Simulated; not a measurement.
# Ag3H3 at 6 levels of theory: results, times and hardware

Ag3H3 has 6 atoms, and is taken here with a charge of −1 and with spin multiplicity 2. A run at the MP2/def2-TZVPD level (147 basis functions) finished in 2.6 s, on 4 threads of an Arm Neoverse V1, building on an earlier run. Every run below took under a minute.

Neighbour distances: Ag–Ag 2.82 to 2.89 Å, Ag–H 1.66 to 1.78 Å. Single points, computed with an electronic-structure code. Settings: def2-TZVPD (147 functions); unrestricted; no search from other starts; core potential; started from an earlier run. Hardware for each run: 4 threads of an Arm Neoverse V1.

| Method | Energy (hartree) | Correlation energy (hartree) | Wall time | Notes |
| --- | --- | --- | --- | --- |
| PBE-D4 | −442.88702 | – | 2.8 s | also forces |
| B97M-V | −442.82203 | – | 11 s |  |
| r²SCAN-D4 | −442.99738 | – | 6.5 s |  |
| LC-ωPBE | −442.88859 | – | 3.4 s |  |
| PBE0-D4 | −442.81702 | – | 4.0 s |  |
| MP2 | −441.62142 | −1.54554 | 2.6 s | no frozen orbitals |

No ratio to PBE-D4 is drawn for the higher levels, since the runs differ in settings.

The MP2 run was launched with `dft run in.yaml --threads 4 --pin off --events-out ev --progress --plain --max-ram 3916MiB`.

Each time is the wall time of a single run on a shared host, where other jobs can slow it. The times of the program are those of a development build of December 2026. The results hold for the settings shown, and need not be converged.
